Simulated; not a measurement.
# Rh3Tl: results and run times by method

The system is a crystal of composition Rh3Tl. A relaxation of cell and atoms at the r²SCAN level (8 atoms, 4×4×4 k mesh) finished in 65 s, on 1 thread of a virtual AMD Turin (Zen 5). Every run below took under five minutes.

Starting cell: 8 atoms, space group Pm-3n, edges of 5.087 Å, angles of 90°, 16.45 Å³ per atom. Relaxations of cell and atoms, computed with an electronic-structure code. Settings: no spin polarisation.
- PBE (plane waves to 420 eV with PAW; 8×8×8 mesh): 44 s on 1 thread of an Intel Xeon 6975P-C (Granite Rapids); relaxed volume 16.48 Å³/atom, no gap
- r²SCAN (plane waves to 500 eV with PAW; 4×4×4 mesh): 65 s on 1 thread of a virtual AMD Turin (Zen 5); relaxed volume 16.05 Å³/atom, no gap

No cost ratio is given, since the runs differ in hardware and settings.

The r²SCAN run was launched with `dft run input.yaml --threads 1 --pin off --max-ram 3072MiB --backend cpu --events-out ev --progress --plain --runs-dir out`.

Times are wall-clock times, each measured once on a shared host, where other jobs can slow it. The times of the program are those of a development build of December 2026. Results belong to these settings; their convergence is not shown here.
